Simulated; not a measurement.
# How long does PBE0 take for SiO2?

The system is a periodic cell of composition SiO2. A run at the PBE0 level (72 atoms, 1×1×1 shifted k mesh) needed 17 s, on one NVIDIA GB300 GPU and 8 threads of an Arm Neoverse V2. Every run below took under a minute.

Cell: 72 atoms, space group P1, edges of 9.416, 9.416 and 10.352 Å, angles of 90°, 90° and 120°, 11.04 Å³ per atom. Single points with forces, populations and analysis of states, run with an electronic-structure code. Settings: plane waves to 420 eV with PAW; a 1×1×1 shifted k mesh; no spin polarisation; symmetry off. Each one ran with one NVIDIA GB300 GPU and 8 threads of an Arm Neoverse V2.

| Method | Gap (eV) | Largest force (eV/Å) | Wall time | Notes |
| --- | --- | --- | --- | --- |
| PBEsol | 2.83 | 57.429 | 3.3 s | also stress |
| PBE0 | 5.36 | 57.875 | 17 s |  |

No cost ratio is given, since the runs differ in settings. The gap is 2.53 eV wider with PBE0 than with PBEsol. The forces show that the atoms are well away from equilibrium.

The PBE0 run was launched with `dft run in.yaml --threads 8 --pin off --max-ram 76000MiB --runs-dir r --events-out ev --progress --plain --backend cuda --devices 0,`.

Times are wall-clock times, each measured once on a host shared with other jobs, which makes it rough. Other jobs may have used the GPU too. The program was a development build of December 2026, and later builds may differ in speed. Gaps are read on the k mesh, which can miss the band edges. The 1×1×1 mesh is coarse, and a denser one would cost more. The results hold for the settings shown, and need not be converged.
